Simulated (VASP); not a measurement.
# Si10C10H22 at 2 levels of theory: results, times and hardware

The system is a wire of composition Si10C10H22. A run at the HSE06 level (42 atoms, 1×1×2 k mesh) needed 6.5 min in VASP, on one NVIDIA H100 GPU and 4 MPI ranks on an AMD EPYC 7R13 (Zen 3).

Cell: 42 atoms, edges of 17.000, 17.000 and 7.546 Å, angles of 90°. Single points with forces and stress, computed with VASP 6.6.1. Settings: plane waves to 520 eV with PAW (C, H, Si); no spin polarisation.

| Method | k mesh | Gap (eV) | Largest force (eV/Å) | Wall time | Hardware | Notes |
| --- | --- | --- | --- | --- | --- | --- |
| PBEsol | 1×1×3 | 4.13 | 0.045 | 16 min | 1 MPI rank, Intel Xeon Platinum 8259CL (Cascade Lake) | also fields on a grid |
| HSE06 | 1×1×2 | 5.34 | 0.330 | 6.5 min | 1 × NVIDIA H100 + 4 MPI ranks, AMD EPYC 7R13 (Zen 3) | PRECFOCK = Fast |

No cost ratio is given, since the runs differ in hardware and settings. The time of HSE06 includes a first step with PBE, which took 2.7 min. A busy host probably lengthened the run of HSE06.

Each step of the HSE06 run was launched with `mpirun -np 4 vasp_std > vasp.out`.

Each time is the wall time of a single run on a host shared with other jobs, which makes it rough. Other jobs may have used the GPU too. Gaps lie between the cell's highest filled and lowest empty level on the k mesh. The results hold for the settings shown, and need not be converged.
